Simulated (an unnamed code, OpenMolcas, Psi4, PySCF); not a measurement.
# What PBE and CCSD(T) cost for GaH2OCl

GaH2OCl (SMILES [OH][GaH][Cl]) has 5 atoms, and is taken here as neutral and with spin multiplicity 3, which need not be its ground state. A run at the CCSD(T)/def2-SVPD level (104 basis functions) finished in 5.3 min in the unnamed code, on 1 thread of an Intel Xeon Platinum 8259CL (Cascade Lake).

Neighbour distances: Ga–Cl 2.14 Å, Ga–O 1.77 Å, Ga–H 1.54 Å, O–H 0.96 Å. Single points, run with Psi4 1.11. Settings: unrestricted.

| Method | Basis | Energy (hartree) | Correlation energy (hartree) | Dipole (D) | Notes |
| --- | --- | --- | --- | --- | --- |
| revPBE | def2-SVPD (104 functions) | −2460.66461 | – | 1.72 |  |
| r²SCAN | def2-SVPD (104 functions) | −2460.83738 | – | 1.81 | also forces |
| HF | 3-21G (48 functions) | −2446.58462 | – | 5.85 | also forces |
| B3LYP | def2-SVPD (104 functions) | −2460.96321 | – | 1.59 | also forces |
| HSE06 | def2-SVPD (104 functions) | −2460.43637 | – | 1.80 | also forces |
| M06-2X | def2-SVPD (104 functions) | −2460.83470 | – | 3.44 | also forces |
| B2PLYP | def2-SVPD (104 functions) | −2460.30312 | – | – | 15 frozen orbitals; density fitting for correlation |
| MP2 | def2-SVPD (104 functions) | −2458.70758 | −0.55132 | – | 15 frozen orbitals |
| MP3 | def2-SVPD (104 functions) | −2458.70538 | −0.54913 | – | 15 frozen orbitals |
| CCSD | def2-SVPD (104 functions) | −2458.72349 | −0.56724 | – | 15 frozen orbitals |

MP2/def2-SVPD gives 97 % of the correlation energy of CCSD/def2-SVPD. The T1 diagnostic reaches 0.046, so coupled cluster is less dependable here than usual.

The geometry is the same as above. Single points, computed with the unnamed code. Settings: def2-SVPD (104 functions); unrestricted. Hardware for each run: 1 thread of an Intel Xeon Platinum 8259CL (Cascade Lake).

| Method | Energy (hartree) | Correlation energy (hartree) | Wall time | Notes |
| --- | --- | --- | --- | --- |
| PBE | −2460.35364 | – | 45 s |  |
| r²SCAN | −2460.83753 | – | 81 s |  |
| HF | −2458.21055 | – | 98 s |  |
| ωB97M-V | −2460.73294 | – | 4.6 min |  |
| B2PLYP | −2460.30309 | – | 1.9 min | 15 frozen orbitals |
| MP2 | −2458.72042 | −0.50988 | 1.7 min | 15 frozen orbitals |
| CCSD(T) | −2458.76174 | −0.55119 | 5.3 min | 15 frozen orbitals |

No ratio to PBE is drawn for the higher levels, because of different settings or searches for a lower state. MP2 gives 93 % of the correlation energy of CCSD(T).

The geometry is the same as above. Single points, computed with PySCF 2.14.0. Settings: def2-SVPD (104 functions); unrestricted. Hardware for each run: 1 thread of an Arm Neoverse V2.

| Method | Energy (hartree) | Dipole (D) | Notes |
| --- | --- | --- | --- |
| M06-L | −2460.83606 | 1.89 |  |
| B3LYP | −2460.95813 | 0.56 |  |
| B2PLYP | −2460.30587 | – | 15 frozen orbitals |

The geometry is the same as above. Single points, computed with OpenMolcas 26.06. Settings: def2-SVPD (104 functions); unrestricted. Each run used 1 thread of an Intel Xeon 6975P-C (Granite Rapids).

| Method | Energy (hartree) | Dipole (D) |
| --- | --- | --- |
| PBE | −2460.35091 | 8.10 |
| r²SCAN | −2460.83335 | 4.65 |
| HF | −2458.17770 | 5.72 |
| B3LYP | −2460.96483 | 1.79 |

The CCSD(T)/def2-SVPD run was launched with `dft run run.yaml --threads 1 --pin off --max-ram 3480MiB --events-out events.jsonl --progress --plain --runs-dir runs`.

Each time is the wall time of a single run on a shared host, where other jobs can slow it. The times of the unnamed code are those of a development build of December 2026. Unless noted, its times include a search for a lower state from other starts. The results hold for the settings shown, and need not be converged.
